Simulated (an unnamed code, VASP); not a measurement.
# What PBE and PBE0 cost for Sr2RuH6

The system is a crystal of composition Sr2RuH6. A run at the PBE0 level (9 atoms, 3×3×3 k mesh) took 4.0 min in VASP, with 1 MPI rank on an Intel Xeon Platinum 8488C (Sapphire Rapids).

Starting cell: 9 atoms, space group Fm-3m, edges of 5.374 Å, angles of 60°, 12.19 Å³ per atom. Relaxation of cell and atoms, computed with the unnamed code. Further output: fields on a grid. Settings: plane waves to 420 eV with PAW; a 6×6×6 k mesh; no spin polarisation; PBE. Result: relaxed volume 12.32 Å³/atom, gap 2.19 eV.

Another cell: 9 atoms, space group Fm-3m, edges of 5.368 Å, angles of 60°, 12.15 Å³ per atom. Single point with forces and stress, run with VASP 6.6.1. Settings: plane waves to 400 eV with PAW (H, Ru_pv, Sr_sv); a 3×3×3 k mesh; no spin polarisation. PBE0 (PRECFOCK = Fast) took 4.0 min with 1 MPI rank on an Intel Xeon Platinum 8488C (Sapphire Rapids). Result: gap 4.91 eV, pressure 0.6 GPa, largest force 0.328 eV/Å.

The time of PBE0 includes a first step with PBE, which took 12 s. A busy host probably lengthened the run of PBE0.

Each step of the PBE0 run was launched with `mpirun -np 1 vasp_std > vasp.out`.

Times are wall-clock times, each measured once on a host shared with other jobs, which makes it rough. Gaps are read on the k mesh, which can miss the band edges. Results belong to these settings; their convergence is not shown here.
